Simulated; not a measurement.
Timings for Si2H4O2Cl2: PBE, CCSD(T) and more

Si2H4O2Cl2 (SMILES O[SiH](Cl)[SiH](O)Cl) has 10 atoms, and is taken here as neutral and with spin multiplicity 1. A run at the CCSD(T)/def2-TZVPP level (286 basis functions) needed 5.5 s, on one NVIDIA H100 GPU and 2 threads of an AMD EPYC 7R13 (Zen 3). Every run below took under ten seconds.

Neighbour distances include: Si–Cl 2.06 Å, Si–Si 2.34 Å, Si–O 1.64 Å, Si–H 1.48 Å. Single points, run with an electronic-structure code. Each run used one NVIDIA H100 GPU and 2 threads of an AMD EPYC 7R13 (Zen 3).

Method     Basis                       Energy (hartree)  Correlation energy (hartree)  HOMO–LUMO gap (eV)  Dipole (D)  Wall time  Notes
PBE-D4     def2-TZVPP (286 functions)  −1651.74028       –                             5.03                2.37        2.6 s      also forces
r²SCAN-D4  def2-TZVPP (286 functions)  −1652.38670       –                             5.63                2.43        2.6 s      also forces
PBE0-D4    def2-TZVPP (286 functions)  −1651.87045       –                             7.12                –           1.8 s
ωB97M-V    def2-TZVPP (286 functions)  −1652.43949       –                             10.91               2.44        4.7 s      also forces
ωB97X-V    def2-TZVPP (286 functions)  −1652.28824       –                             11.45               –           3.0 s
B2PLYP     def2-TZVPP (286 functions)  −1651.97252       –                             –                   –           3.9 s      22 frozen orbitals
MP2        def2-QZVPP (514 functions)  −1650.49493       −1.18898                      –                   –           3.5 s      22 frozen orbitals
CCSD(T)    def2-TZVPP (286 functions)  −1650.44448       −1.18966                      –                   –           5.5 s      22 frozen orbitals

No ratio to PBE-D4/def2-TZVPP is drawn for the higher levels, because of different settings or a GPU on a shared host.

The CCSD(T)/def2-TZVPP run was launched with:
    dft run in.yaml --threads 2 --pin off --events-out ev --progress --plain --max-ram 22528MiB --backend cuda --devices 0, --max-vram 18GiB

Times are wall-clock times, each measured once on a shared host, where other jobs can slow it. Other jobs may have used the GPU too. The program was a development build of December 2026, and later builds may differ in speed. Unless noted, its times include a search for a lower state from other starts. Results belong to these settings; their convergence is not shown here.
